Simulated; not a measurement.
# The cost of calculations on Cd4Te4

Cd4Te4 has 8 atoms, and is taken here as neutral and with spin multiplicity 1. A run at the RPA@PBE/def2-SVP level (228 basis functions) finished in 22 s, on 4 threads of an Arm Neoverse V2, building on an earlier run. Every run below took under a minute.

Neighbour distances: Cd–Te 2.88 Å, Cd–Cd 3.32 Å. Single points, computed with an electronic-structure code. Settings: no search from other starts; core potential; started from an earlier run. Each run used 4 threads of an Arm Neoverse V2.
- PBE-D4 (def2-SVP, 228 functions): 7.0 s; energy −1743.32902 hartree, HOMO–LUMO gap 1.91 eV
- r²SCAN-D4 (def2-TZVP, 360 functions): 23 s; energy −1744.17805 hartree, HOMO–LUMO gap 2.23 eV
- B3LYP-D4 (def2-TZVP, 360 functions): 27 s; energy −1744.11543 hartree, HOMO–LUMO gap 2.89 eV
- PBE0-D4 (def2-SVP, 228 functions): 13 s; energy −1743.36792 hartree, HOMO–LUMO gap 3.35 eV
- MP2 (def2-SVP, 228 functions; 16 frozen orbitals): 14 s; energy −1737.58924 hartree, correlation energy −1.97124 hartree
- RPA@PBE (def2-SVP, 228 functions; 16 frozen orbitals): 22 s; energy −1738.17032 hartree, correlation energy −2.70299 hartree

No ratio to PBE-D4/def2-SVP is drawn for the higher levels, because of different settings or a start from an earlier run.

The RPA@PBE/def2-SVP run was launched with `dft run in.yaml --threads 4 --pin off --events-out ev --progress --plain --max-ram 4787MiB`.

Each time is the wall time of a single run on a host shared with other jobs, which makes it rough. The program was a development build of December 2026, and later builds may differ in speed. Results belong to these settings; their convergence is not shown here.
